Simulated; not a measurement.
# What PBE and PBE0 cost for Cu4B

Cu4B has 5 atoms, and is taken here with a charge of +1 and with spin multiplicity 1. A run at the PBE0-D4/def2-TZVP level (211 basis functions) needed 4.9 s, on 4 threads of an Intel Xeon Platinum 8581C (Emerald Rapids).

Neighbour distances: Cu–Cu 2.35 to 2.48 Å, Cu–B 1.95 to 2.12 Å. Single points, run with an electronic-structure code. Settings: def2-TZVP (211 functions); no search from other starts. Each run used 4 threads of an Intel Xeon Platinum 8581C (Emerald Rapids).

| Method | Energy (hartree) | HOMO–LUMO gap (eV) | Wall time | Notes |
| --- | --- | --- | --- | --- |
| PBE-D4 | −6585.73265 | 0.17 | 2.1 s | started from an earlier run |
| r²SCAN-D4 | −6586.65572 | 0.34 | 4.6 s | started from an earlier run |
| PBE0-D4 | −6585.68636 | 1.75 | 4.9 s |  |

No ratio to PBE-D4 is drawn for r²SCAN-D4 or PBE0-D4, because of different settings or a start from an earlier run.

The PBE0-D4 run was launched with `dft run in.yaml --threads 4 --pin off --events-out ev --progress --plain --max-ram 4787MiB`.

Each time is the wall time of a single run on a host shared with other jobs, which makes it rough. The program was a development build of December 2026, and later builds may differ in speed. The results hold for the settings shown, and need not be converged.
